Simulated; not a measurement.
CH8O2Si2 at 11 levels of theory: results, times and hardware

CH8O2Si2 (SMILES [SiH3]OCO[SiH3]) has 13 atoms, and is taken here as neutral and with spin multiplicity 1. A run at the CCSD(T)/def2-TZVPP level (289 basis functions) needed 4.6 min, on 4 threads of an Arm Neoverse V1. Every run below took under five minutes.

Neighbour distances: Si–O 1.65 to 1.66 Å, C–O 1.38 to 1.40 Å, Si–H 1.48 to 1.49 Å, C–H 1.10 Å. Single points, computed with an electronic-structure code. Each one ran with 4 threads of an Arm Neoverse V1.

Method      Basis                       Energy (hartree)  Correlation energy (hartree)  HOMO–LUMO gap (eV)  Dipole (D)  Wall time  Notes
LDA         def2-TZVPP (289 functions)  −768.68610        –                             5.62                –           1.6 s
BLYP-D4     def2-TZVPP (289 functions)  −772.46099        –                             5.88                –           2.6 s
B97M-V      def2-TZVPP (289 functions)  −772.30645        –                             6.45                –           13 s
r²SCAN-D4   def2-TZVPP (289 functions)  −772.34938        –                             6.57                1.28        6.5 s      also forces
HSE06-D4    def2-TZVPP (289 functions)  −772.02445        –                             7.39                –           4.3 s
PBE0-D4     def2-TZVPP (289 functions)  −772.04792        –                             8.17                –           4.4 s
r²SCANh-D4  def2-TZVPP (289 functions)  −772.33622        –                             7.41                –           6.5 s
B2PLYP      def2-TZVPP (289 functions)  −772.12482        –                             –                   –           7.5 s      13 frozen orbitals
MP2         cc-pVTZ-DK (270 functions)  −772.49563        −0.89545                      –                   –           2.0 s      13 frozen orbitals; density fitting
RPA@PBE     def2-TZVPP (289 functions)  −771.72740        −1.51409                      –                   –           7.0 s      13 frozen orbitals
CCSD(T)     def2-TZVPP (289 functions)  −771.26625        −0.97901                      –                   –           4.6 min    13 frozen orbitals

At the same numerical settings on the same kind of machine, B2PLYP/def2-TZVPP took about 4.8 times as long as LDA/def2-TZVPP, RPA@PBE/def2-TZVPP about 4.5 times and CCSD(T)/def2-TZVPP about 180 times. No ratio to LDA/def2-TZVPP is drawn for r²SCAN-D4/def2-TZVPP or MP2/cc-pVTZ-DK, since the runs differ in settings.

The CCSD(T)/def2-TZVPP run was launched with:
    dft run in.yaml --threads 4 --pin off --events-out ev --progress --plain --max-ram 10444MiB

Each time is the wall time of a single run on a host shared with other jobs, which makes it rough. The times of the program are those of a development build of December 2026. Unless noted, its times include a search for a lower state from other starts. Results belong to these settings; their convergence is not shown here.
